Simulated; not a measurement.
# Si128C129: results and run times by method

The system is a supercell of composition Si128C129 with a charge of +1 per cell. A run at the HSE06 level (257 atoms, 1×1×1 shifted k mesh) finished in 8.6 min, on one NVIDIA GB300 GPU and 8 threads of an Arm Neoverse V2.

Cell: 257 atoms, edges of 12.312, 10.663 and 20.152 Å, angles of 90°, 10.29 Å³ per atom. Single point with forces, populations and analysis of states, computed with an electronic-structure code. Settings: plane waves to 420 eV with PAW; a 1×1×1 shifted k mesh; spin-polarised; symmetry off. HSE06 took 8.6 min on one NVIDIA GB300 GPU and 8 threads of an Arm Neoverse V2. Result: largest force 0.146 eV/Å.

At one k point in this cell, the results of HSE06 may be off.

Starting cell: 257 atoms, edges of 12.312, 10.663 and 20.152 Å, angles of 90°, 10.29 Å³ per atom. Its atoms' positions may differ from those above. Relaxation of the atoms, run with an electronic-structure code. Further output: populations. Settings: plane waves to 420 eV with PAW; a 1×1×1 shifted k mesh; spin-polarised; symmetry off. PBEsol took 85 s on one NVIDIA GB300 GPU and 8 threads of an Arm Neoverse V2. Result: gap 0.63 eV, net moment 1.00 μB.

The HSE06 run was launched with `dft run in.yaml --threads 8 --pin off --max-ram 118750MiB --runs-dir r --events-out ev --progress --plain --backend cuda --devices 0,`.

Each time is the wall time of a single run on a host shared with other jobs, which makes it rough. Other jobs may have used the GPU too. The times of the program are those of a development build of December 2026. With spin, its times can include a search for a lower state. Gaps lie between the cell's highest filled and lowest empty level on the k mesh. The results hold for the settings shown, and need not be converged.
